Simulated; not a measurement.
# The cost of calculations on LiCa32S32

The system is a supercell of composition LiCa32S32 with a charge of +1 per cell. A run at the HSE06 level (65 atoms, 1×1×1 shifted k mesh) finished in 21 s, on one NVIDIA GB200 GPU and 8 threads of an Arm Neoverse V2. Every run below took under a minute.

Cell: 65 atoms, edges of 11.266 Å, angles of 90°, 22.00 Å³ per atom. Single point with forces, populations and analysis of states, computed with an electronic-structure code. Settings: plane waves to 420 eV with PAW; a 1×1×1 shifted k mesh; no spin polarisation; symmetry off. HSE06 took 21 s on one NVIDIA GB200 GPU and 8 threads of an Arm Neoverse V2. Result: gap 4.08 eV, largest force 0.043 eV/Å.

Starting cell: 65 atoms, edges of 11.266 Å, angles of 90°, 22.00 Å³ per atom. Its atoms' positions may differ from those above. Relaxation of the atoms, computed with an electronic-structure code. Further output: populations. Settings: plane waves to 420 eV with PAW; a 1×1×1 shifted k mesh; no spin polarisation; symmetry off. PBEsol took 5.8 s on one NVIDIA GB200 GPU and 8 threads of an Arm Neoverse V2. Result: gap 2.88 eV.

The HSE06 run was launched with `dft run in.yaml --threads 8 --pin off --max-ram 118750MiB --runs-dir r --events-out ev --progress --plain --backend cuda --devices 0, --max-vram 170GiB`.

Each time is the wall time of a single run on a host shared with other jobs, which makes it rough. Other jobs may have used the GPU too. The times of the program are those of a development build of December 2026. Gaps lie between the cell's highest filled and lowest empty level on the k mesh. Results belong to these settings; their convergence is not shown here.
